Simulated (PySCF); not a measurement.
# Timings for C5H6F3NO: revPBE and PBE0

C5H6F3NO (SMILES [H]N=C(C)CC(=O)C(F)(F)F) has 16 atoms, and is taken here as neutral and with spin multiplicity 1. An NMR calculation at the PBE0/pcSseg-1 level (200 basis functions) took 50 s in PySCF, on 1 thread of an Arm Neoverse V2.

Neighbour distances include: C–F 1.33 to 1.34 Å, C–O 1.20 Å, C–N 1.25 Å, C–C 1.49 to 1.56 Å. NMR calculations with field gradients, run with PySCF 2.14.0 (with in-house routines). Settings: density fitting. Each run used 1 thread of an Arm Neoverse V2.
- revPBE (6-31++G**, 216 functions; continuum solvent, cyclohexane; also a triplet excitation): 59 s; mean C shielding 84.9 ppm, mean H shielding 27.68 ppm, HOMO–LUMO gap 3.27 eV
- PBE0 (pcSseg-1, 200 functions; also fields on a grid): 50 s; mean C shielding 70.7 ppm, mean H shielding 27.59 ppm, HOMO–LUMO gap 5.88 eV

No ratio is drawn from the two times, since the runs differ in settings.

Each time is the wall time of a single run on a shared host, where other jobs can slow it. The results hold for the settings shown, and need not be converged.
